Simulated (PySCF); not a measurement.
# The cost of calculations on C4H7BrN2Si

C4H7BrN2Si (SMILES N[SiH2]n1cccc1Br) has 15 atoms, and is taken here as neutral and with spin multiplicity 1. A run at the PBE0/def2-SVP level (169 basis functions) finished in 13 s in PySCF, on 1 thread of an Arm Neoverse V2. Every run below took under a minute.

Neighbour distances include: C–Br 1.87 Å, Si–N 1.71 to 1.76 Å, C–N 1.36 to 1.37 Å, C–C 1.36 to 1.41 Å. NMR calculation, computed with PySCF 2.14.0 (with in-house routines). Settings: pcSseg-1 (202 functions); density fitting; continuum solvent, water. ωB97X-D took 47 s on 1 thread of an Arm Neoverse V2. Result: mean C shielding 63.3 ppm, mean H shielding 27.08 ppm, HOMO–LUMO gap 10.17 eV.

The geometry is the same as above. Single point, computed with PySCF 2.14.0 (with in-house routines). Settings: def2-SVP (169 functions); density fitting; continuum solvent, water. PBE0 took 13 s on 1 thread of an Arm Neoverse V2. Result: energy −3128.50514 hartree, HOMO–LUMO gap 6.68 eV, dipole 3.39 D.

Each time is the wall time of a single run on a shared host, where other jobs can slow it. The results hold for the settings shown, and need not be converged.
